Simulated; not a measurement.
# The cost of calculations on BaRh2

The system is a crystal of composition BaRh2. A relaxation of cell and atoms at the r²SCAN level (6 atoms, 8×8×8 k mesh) finished in 1.7 min, on 1 thread of a virtual AMD Turin (Zen 5). Every run below took under five minutes.

Starting cell: 6 atoms, space group Fd-3m, edges of 5.597 Å, angles of 60°, 20.66 Å³ per atom. Relaxations of cell and atoms, computed with an electronic-structure code. Settings: an 8×8×8 k mesh; no spin polarisation.

| Method | Basis | Relaxed volume (Å³/atom) | Gap (eV) | Wall time | Hardware |
| --- | --- | --- | --- | --- | --- |
| PBE | PAW, 420 eV | 20.63 | none | 27 s | 1 thread, Intel Xeon 6975P-C (Granite Rapids) |
| r²SCAN | PAW, 500 eV | 20.23 | none | 1.7 min | 1 thread, virtual AMD Turin (Zen 5) |

No cost ratio is given, since the runs differ in hardware and settings.

The r²SCAN run was launched with `dft run input.yaml --threads 1 --pin off --max-ram 3072MiB --backend cpu --events-out ev --progress --plain --runs-dir out`.

Each time is the wall time of a single run on a host shared with other jobs, which makes it rough. The program was a development build of December 2026, and later builds may differ in speed. The results hold for the settings shown, and need not be converged.
